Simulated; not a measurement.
CH6FOSbSi at 11 levels of theory: results, times and hardware

CH6FOSbSi (SMILES C[O][Sb]([F])[SiH3]) has 11 atoms, and is taken here as neutral and with spin multiplicity 1. A run at the CCSD(T)/def2-TZVPP level (269 basis functions) needed 3.5 min, on 4 threads of an Intel Xeon Platinum 8488C (Sapphire Rapids). Every run below took under five minutes.

Neighbour distances include: Si–Sb 2.60 Å, Sb–F 1.93 Å, Sb–O 1.95 Å, C–O 1.41 Å. Single points, run with an electronic-structure code. Settings: core potential. Each one ran with 4 threads of an Intel Xeon Platinum 8488C (Sapphire Rapids).

Method     Basis                       Energy (hartree)  Correlation energy (hartree)  HOMO–LUMO gap (eV)  Dipole (D)  Wall time  Notes
BLYP-D4    def2-TZVPP (269 functions)  −746.58898        –                             3.80                –           1.6 s
revPBE-D4  def2-TZVPP (269 functions)  −746.60236        –                             3.87                –           1.6 s
B97M-V     def2-TZVPP (269 functions)  −746.52949        –                             4.23                –           6.5 s
r²SCAN-D4  def2-TZVPP (269 functions)  −746.62797        –                             4.26                2.27        3.5 s      also forces
HSE06-D4   def2-TZVPP (269 functions)  −746.30491        –                             4.93                –           2.9 s
PBE0-D4    def2-TZVPP (269 functions)  −746.32386        –                             5.69                –           2.7 s
ωB97X-V    def2-TZVPP (269 functions)  −746.52588        –                             9.81                –           6.5 s
B2PLYP     def2-TZVPP (269 functions)  −746.19056        –                             –                   –           5.5 s      12 frozen orbitals
MP2        def2-QZVPP (503 functions)  −745.45110        −1.44337                      –                   –           19 s       12 frozen orbitals
RPA@PBE    def2-TZVPP (269 functions)  −745.67535        −1.77350                      –                   –           4.8 s      12 frozen orbitals
CCSD(T)    def2-TZVPP (269 functions)  −745.18717        −1.20345                      –                   –           3.5 min    12 frozen orbitals

With matching settings and hardware, B2PLYP/def2-TZVPP took about 3.3 times as long as BLYP-D4/def2-TZVPP, RPA@PBE/def2-TZVPP about 2.9 times and CCSD(T)/def2-TZVPP about 130 times. No ratio to BLYP-D4/def2-TZVPP is drawn for r²SCAN-D4/def2-TZVPP or MP2/def2-QZVPP, since the runs differ in settings.

The CCSD(T)/def2-TZVPP run was launched with:
    dft run in.yaml --threads 4 --pin off --events-out ev --progress --plain --max-ram 11315MiB

Times are wall-clock times, each measured once on a host shared with other jobs, which makes it rough. The program was a development build of December 2026, and later builds may differ in speed. Unless noted, its times include a search for a lower state from other starts. Results belong to these settings; their convergence is not shown here.
